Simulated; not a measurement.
# InGeSiHCl: results and run times by method

InGeSiHCl has 5 atoms, and is taken here as neutral and with spin multiplicity 2. A run at the CCSD(T)/def2-SVP level (99 basis functions) took 20 s, on 2 threads of an Intel Xeon 6975P-C (Granite Rapids). Every run below took under a minute.

Neighbour distances include: In–Ge 2.84 Å, In–Cl 3.03 Å, In–Si 3.08 Å, Ge–Si 2.27 Å. Single points, run with an electronic-structure code. Settings: unrestricted; core potential. Each run used 2 threads of an Intel Xeon 6975P-C (Granite Rapids).
- PBE0 (def2-TZVPD, 208 functions; also forces): 17 s; energy −3016.96644 hartree, dipole 1.78 D
- MP2 (def2-TZVPP, 196 functions; 23 frozen orbitals): 23 s; energy −3014.44088 hartree, correlation energy −0.79166 hartree
- CCSD(T) (def2-SVP, 99 functions; 23 frozen orbitals): 20 s; energy −3013.67260 hartree, correlation energy −0.55190 hartree

No ratio to PBE0/def2-TZVPD is drawn for MP2/def2-TZVPP or CCSD(T)/def2-SVP, since the runs differ in settings. ⟨S²⟩ of the unrestricted determinant reaches 1.19, against 0.75 for a pure spin state.

Another geometry was used too. Neighbour distances include: In–Ge 2.93 Å, In–Cl 2.62 Å, In–Si 3.16 Å, Ge–Si 2.22 Å. Single point, computed with an electronic-structure code. Settings: def2-SVP (99 functions); unrestricted; no search from other starts; core potential. r²SCAN-D4 took 2.7 s on 2 threads of an Intel Xeon 6975P-C (Granite Rapids). Result: energy −3016.97314 hartree.

The CCSD(T)/def2-SVP run was launched with `dft run input.yaml --threads 2 --pin off --max-ram 4350MiB --events-out events.jsonl --progress --plain --runs-dir runs`.

Each time is the wall time of a single run on a shared host, where other jobs can slow it. The times of the program are those of a development build of December 2026. Unless noted, its times include a search for a lower state from other starts. The results hold for the settings shown, and need not be converged.
